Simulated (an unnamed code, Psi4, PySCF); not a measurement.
The cost of calculations on GaHF2

GaHF2 has 4 atoms, and is taken here as neutral and with spin multiplicity 1. A run at the CCSDT(Q)/cc-pVTZ level (117 basis functions) finished in 57 s in the unnamed code, on one NVIDIA H100 GPU and 2 threads of an AMD EPYC 7R13 (Zen 3). Every run below took under five minutes.

Neighbour distances: Ga–F 1.74 Å, Ga–H 1.54 Å. Single points, run with the unnamed code.

Method    Basis                    Energy (hartree)  Correlation energy (hartree)  HOMO–LUMO gap (eV)  Dipole (D)  Wall time  Hardware                                            Notes
PBE       cc-pVTZ (117 functions)  −2124.84987       –                             6.52                –           1.2 s      1 thread, AMD EPYC 7R13 (Zen 3)
r²SCAN    cc-pVTZ (117 functions)  −2125.24303       –                             –                   –           2.6 s      1 thread, AMD EPYC 7R13 (Zen 3)
HF        def2-SVP (65 functions)  −2122.37679       –                             15.66               2.79        0.60 s     1 thread, Arm Neoverse V2                           also forces
B3LYP     cc-pVTZ (117 functions)  −2125.38596       –                             –                   –           1.6 s      1 thread, AMD EPYC 7R13 (Zen 3)
PBE0      cc-pVTZ (117 functions)  −2124.88753       –                             9.01                –           1.5 s      1 thread, AMD EPYC 7R13 (Zen 3)
ωB97M-V   cc-pVTZ (117 functions)  −2125.18055       –                             13.01               –           4.8 s      1 thread, AMD EPYC 7R13 (Zen 3)
B2PLYP    cc-pVTZ (117 functions)  −2124.82374       –                             –                   –           2.9 s      1 thread, AMD EPYC 7R13 (Zen 3)                     16 frozen orbitals
MP2       cc-pVDZ (60 functions)   −2138.41826       −0.46203                      –                   –           1.3 s      1 thread, Arm Neoverse V2                           11 frozen orbitals; no search from other starts; scalar-relativistic; also forces
RPA@PBE   cc-pVTZ (117 functions)  −2123.74927       −0.89947                      –                   –           2.5 s      1 thread, AMD EPYC 7R13 (Zen 3)                     16 frozen orbitals
CCSD(T)   cc-pVTZ (117 functions)  −2123.51690       −0.60979                      –                   –           4.2 s      1 thread, AMD EPYC 7R13 (Zen 3)                     16 frozen orbitals
CCSDT(Q)  cc-pVTZ (117 functions)  −2123.51780       −0.61068                      –                   –           57 s       1 × NVIDIA H100 + 2 threads, AMD EPYC 7R13 (Zen 3)  16 frozen orbitals

With matching settings and hardware, B2PLYP/cc-pVTZ took about 2.4 times as long as PBE/cc-pVTZ, RPA@PBE/cc-pVTZ about 2.1 times and CCSD(T)/cc-pVTZ about 3.6 times. No ratio to PBE/cc-pVTZ is drawn for MP2/cc-pVDZ or CCSDT(Q)/cc-pVTZ, since the runs differ in hardware or settings. CCSDT(Q)/cc-pVTZ lies 0.90 millihartree below CCSD(T)/cc-pVTZ.

Neighbour distances: Ga–F 1.74 Å, Ga–H 1.54 Å. Single points, computed with PySCF 2.14.0. Settings: def2-TZVPP (124 functions); density fitting. Each run used 1 thread of an Intel Xeon Platinum 8488C (Sapphire Rapids).

Method     Energy (hartree)  HOMO–LUMO gap (eV)  Dipole (D)  Notes
PBE-D4     −2124.83095       6.53                2.36
r²SCAN-D4  −2125.22071       7.27                2.43
ωB97M-V    −2125.15866       13.05               2.51
PBE-QIDH   −2124.40967       –                   –           16 frozen orbitals

Neighbour distances: Ga–F 1.74 Å, Ga–H 1.54 Å. Single points, computed with Psi4 1.11. Settings: density fitting.

Method     Basis                       Energy (hartree)  Correlation energy (hartree)  HOMO–LUMO gap (eV)  Dipole (D)  Notes
PBE-D4     def2-TZVPP (124 functions)  −2124.83093       –                             6.53                2.37
r²SCAN-D4  def2-TZVPP (124 functions)  −2125.22081       –                             7.27                2.45
B3LYP-D4   def2-TZVPP (124 functions)  −2125.36643       –                             8.46                2.54
MP2        def2-QZVPP (233 functions)  −2123.95746       −1.02304                      –                   –           11 frozen orbitals; density fitting for correlation
CCSD(T)    def2-TZVPP (124 functions)  −2123.63075       −0.74734                      –                   –           11 frozen orbitals; density fitting for correlation

No ratio to PBE-D4/def2-TZVPP is drawn for the higher levels, since the runs differ in hardware or settings.

The CCSDT(Q)/cc-pVTZ run was launched with:
    dft run in.yaml --threads 2 --pin off --events-out ev --progress --plain --max-ram 24576MiB --backend cuda --devices 0, --max-vram 18GiB

Times are wall-clock times, each measured once on a shared host, where other jobs can slow it. Other jobs may have used the GPU too. The unnamed code was a development build of December 2026, and later builds may differ in speed. Unless noted, its times include a search for a lower state from other starts. Results belong to these settings; their convergence is not shown here.
